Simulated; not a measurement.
# LuGaP2: results and run times by method

The system is a crystal of composition LuGaP2. A run at the r²SCAN level (8 atoms, 6×6×6 k mesh) took 21 s, on 2 threads of an Arm Neoverse V2. Every run below took under a minute.

Cell: 8 atoms, space group I4_1/amd, edges of 6.430 Å, angles of 129.1°, 129.1° and 74.8°, 19.49 Å³ per atom. Single points with forces, stress and bands on a path, computed with an electronic-structure code. Settings: a 6×6×6 k mesh; no spin polarisation. Each run used 2 threads of an Arm Neoverse V2.
- PBE (plane waves to 420 eV with PAW): 10 s; no gap, pressure 1.4 GPa, largest force 0.126 eV/Å
- r²SCAN (plane waves to 500 eV with PAW): 21 s; no gap, pressure 0.0 GPa, largest force 0.000 eV/Å

No ratio is drawn from the two times, since the runs differ in settings.

The r²SCAN run was launched with `dft run input.yaml --threads 2 --pin off --max-ram 3686MiB --backend cpu --events-out ev --progress --plain --runs-dir out`.

Times are wall-clock times, each measured once on a host shared with other jobs, which makes it rough. The program was a development build of December 2026, and later builds may differ in speed. Results belong to these settings; their convergence is not shown here.
